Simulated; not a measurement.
# Timings for Si3N5: PBE, CCSD(T) and more

Si3N5 has 8 atoms, and is taken here with a charge of −1 and with spin multiplicity 1. A run at the CCSD(T)/def2-SVPD level (172 basis functions) took 57 s, on 4 threads of an Arm Neoverse V1, building on an earlier run. Every run below took under a minute.

Neighbour distances: Si–Si 2.46 Å, Si–N 1.58 to 1.77 Å, N–N 1.27 to 1.30 Å. Single points, computed with an electronic-structure code. Settings: no search from other starts; started from an earlier run. Each run used 4 threads of an Arm Neoverse V1.

| Method | Basis | Energy (hartree) | Correlation energy (hartree) | HOMO–LUMO gap (eV) | Wall time | Notes |
| --- | --- | --- | --- | --- | --- | --- |
| BLYP-D4 | def2-TZVPD (314 functions) | −1142.32611 | – | 0.84 | 5.0 s |  |
| PBE-D4 | def2-TZVPD (314 functions) | −1141.61460 | – | 0.82 | 5.0 s | also forces |
| r²SCAN-D4 | def2-TZVPD (314 functions) | −1142.09924 | – | 0.99 | 8.5 s |  |
| PBE0-D4 | def2-TZVPD (314 functions) | −1141.63993 | – | 2.49 | 10 s |  |
| r²SCAN0-D4 | def2-TZVPD (314 functions) | −1142.01057 | – | 2.61 | 12 s |  |
| ωB97M-V | def2-TZVPD (314 functions) | −1142.18820 | – | 6.38 | 23 s |  |
| MP2 | def2-TZVPD (314 functions) | −1140.37239 | −1.35098 | – | 12 s | 20 frozen orbitals |
| CCSD(T) | def2-SVPD (172 functions) | −1139.63446 | −1.23582 | – | 57 s | 20 frozen orbitals |

No ratio to PBE-D4/def2-TZVPD is drawn for the higher levels, since the runs differ in settings. The T1 diagnostic reaches 0.045, so coupled cluster is less dependable here than usual.

The CCSD(T)/def2-SVPD run was launched with `dft run in.yaml --threads 4 --pin off --events-out ev --progress --plain --max-ram 4787MiB`.

Each time is the wall time of a single run on a host shared with other jobs, which makes it rough. The times of the program are those of a development build of December 2026. Results belong to these settings; their convergence is not shown here.
